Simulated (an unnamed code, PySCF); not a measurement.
C2H6Cl3NSi at 13 levels of theory: results, times and hardware

C2H6Cl3NSi (SMILES CN(C)[Si](Cl)(Cl)Cl) has 13 atoms, and is taken here as neutral and with spin multiplicity 1. A run at the CCSD(T)/def2-SVP level (144 basis functions) needed 17 s in the unnamed code, on 4 threads of an Arm Neoverse V2.

Neighbour distances: Si–Cl 2.03 to 2.05 Å, Si–N 1.69 Å, C–N 1.45 Å, C–H 1.09 to 1.10 Å. Single points, computed with the unnamed code. Hardware for each run: 4 threads of an Arm Neoverse V2.

Method     Basis                       Energy (hartree)  Correlation energy (hartree)  HOMO–LUMO gap (eV)  Dipole (D)  Wall time  Notes
BLYP-D4    def2-TZVPP (345 functions)  −1804.90724       –                             5.15                –           3.6 s
revPBE-D4  def2-TZVPP (345 functions)  −1804.63699       –                             5.22                –           3.4 s
B97M-V     def2-TZVPP (345 functions)  −1804.52475       –                             6.01                –           17 s
r²SCAN-D4  def2-TZVPP (345 functions)  −1804.76995       –                             5.83                2.53        8.5 s      also forces
HSE06-D4   def2-TZVPP (345 functions)  −1804.20060       –                             6.77                –           7.5 s
LC-ωPBE    def2-TZVPP (345 functions)  −1804.40982       –                             12.73               –           4.6 s
PBE0-D4    def2-TZVPP (345 functions)  −1804.23864       –                             7.55                –           7.0 s
B2PLYP     def2-TZVPP (345 functions)  −1804.33150       –                             –                   –           11 s       23 frozen orbitals
MP2        def2-TZVPP (345 functions)  −1802.64062       −1.24255                      –                   –           8.0 s      23 frozen orbitals
RPA@PBE    def2-TZVPP (345 functions)  −1803.34979       −2.03339                      –                   –           10 s       23 frozen orbitals
CCSD(T)    def2-SVP (144 functions)    −1801.70704       −1.04063                      –                   –           17 s       23 frozen orbitals

With matching settings and hardware, B2PLYP/def2-TZVPP took about 3.0 times as long as BLYP-D4/def2-TZVPP, MP2/def2-TZVPP about 2.2 times and RPA@PBE/def2-TZVPP about 2.8 times. No ratio to BLYP-D4/def2-TZVPP is drawn for r²SCAN-D4/def2-TZVPP or CCSD(T)/def2-SVP, since the runs differ in settings.

Another geometry was used too. Neighbour distances: Si–Cl 2.05 to 2.06 Å, Si–N 1.70 Å, C–N 1.45 Å, C–H 1.10 to 1.11 Å. NMR calculations, run with PySCF 2.14.0 (with in-house routines). Settings: pcSseg-1 (177 functions); density fitting. Hardware for each run: 1 thread of an Arm Neoverse V1.

Method  Mean C shielding (ppm)  Mean H shielding (ppm)  HOMO–LUMO gap (eV)  Notes
KT2     145.0                   28.52                   4.97
PBE0    147.6                   28.70                   7.46                also field gradients and fields on a grid

The CCSD(T)/def2-SVP run was launched with:
    dft run in.yaml --threads 4 --pin off --events-out ev --progress --plain --max-ram 11315MiB

Times are wall-clock times, each measured once on a shared host, where other jobs can slow it. The times of the unnamed code are those of a development build of December 2026. Unless noted, its times include a search for a lower state from other starts. Results belong to these settings; their convergence is not shown here.
